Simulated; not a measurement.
# How long does CCSD(T) take for C8H8O5Ru?

C8H8O5Ru (SMILES [O+]#[C][Ru-5]([C]#[O+])([C]#[O+])([C]#[O+])[O+]1CCCC1) has 22 atoms, and is taken here as neutral and with spin multiplicity 1. A run at the CCSD(T)/def2-TZVPP level (571 basis functions) needed 1.9 min, on one NVIDIA H100 GPU and 10 threads of an AMD EPYC 7R13 (Zen 3). Every run below took under five minutes.

Neighbour distances include: Ru–O 2.42 Å, Ru–C 1.88 to 1.94 Å, C–O 1.13 to 1.43 Å, C–C 1.52 to 1.54 Å. Single points, run with an electronic-structure code. Settings: core potential. Hardware for each run: one NVIDIA H100 GPU and 10 threads of an AMD EPYC 7R13 (Zen 3).

| Method | Basis | Energy (hartree) | Correlation energy (hartree) | HOMO–LUMO gap (eV) | Dipole (D) | Wall time | Notes |
| --- | --- | --- | --- | --- | --- | --- | --- |
| LDA | def2-TZVPP (571 functions) | −775.45614 | – | 2.23 | – | 2.3 s |  |
| revPBE-D4 | def2-TZVPP (571 functions) | −781.03490 | – | 2.28 | – | 2.3 s |  |
| B97M-V | def2-TZVPP (571 functions) | −780.97471 | – | 2.46 | – | 3.2 s |  |
| r²SCAN-D4 | def2-TZVPP (571 functions) | −780.78757 | – | 2.50 | 5.58 | 2.8 s | also forces |
| CAM-B3LYP-D4 | def2-TZVPP (571 functions) | −780.75263 | – | 6.42 | – | 2.5 s |  |
| HSE06-D4 | def2-TZVPP (571 functions) | −780.27772 | – | 3.37 | – | 2.4 s |  |
| PBE0-D4 | def2-TZVPP (571 functions) | −780.31236 | – | 4.13 | – | 2.2 s |  |
| PBE-QIDH | def2-TZVPP (571 functions) | −780.14325 | – | – | – | 4.0 s | 13 frozen orbitals |
| MP2 | def2-QZVPP (1069 functions) | −779.77833 | −3.39818 | – | – | 7.0 s | 13 frozen orbitals |
| RPA@PBE | def2-TZVPP (571 functions) | −780.81962 | −4.66502 | – | – | 4.5 s | 13 frozen orbitals |
| CCSD(T) | def2-TZVPP (571 functions) | −779.59917 | −3.25225 | – | – | 1.9 min | 13 frozen orbitals |

No ratio to LDA/def2-TZVPP is drawn for the higher levels, because of different settings or a GPU on a shared host.

The CCSD(T)/def2-TZVPP run was launched with `dft run in.yaml --threads 10 --pin off --events-out ev --progress --plain --max-ram 110592MiB --backend cuda --devices 0, --max-vram 75GiB`.

Each time is the wall time of a single run on a host shared with other jobs, which makes it rough. The times of the program are those of a development build of December 2026. Unless noted, its times include a search for a lower state from other starts. Results belong to these settings; their convergence is not shown here.
